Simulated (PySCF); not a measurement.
# What KT2 and PBE0 cost for C10H12O2

C10H12O2 (SMILES C#CC1CC2(OC=O)CCC1C2) has 24 atoms, and is taken here as neutral and with spin multiplicity 1. An NMR calculation at the PBE0/pcSseg-1 level (264 basis functions) took 43 s in PySCF, on 2 threads of an Intel Xeon Platinum 8488C (Sapphire Rapids). Every run below took under a minute.

Neighbour distances: C–O 1.20 to 1.42 Å, C–C 1.21 to 1.56 Å, C–H 1.07 to 1.11 Å. NMR calculations, run with PySCF 2.14.0 (with in-house routines). Settings: pcSseg-1 (264 functions); density fitting. Hardware for each run: 2 threads of an Intel Xeon Platinum 8488C (Sapphire Rapids).

| Method | Mean C shielding (ppm) | Mean H shielding (ppm) | HOMO–LUMO gap (eV) | Wall time | Notes |
| --- | --- | --- | --- | --- | --- |
| KT2 | 120.7 | 28.71 | 5.47 | 57 s |  |
| PBE0 | 120.0 | 28.88 | 7.81 | 43 s | also field gradients |

No ratio is drawn from the two times, since the runs differ in settings.

Each time is the wall time of a single run on a host shared with other jobs, which makes it rough. The results hold for the settings shown, and need not be converged.
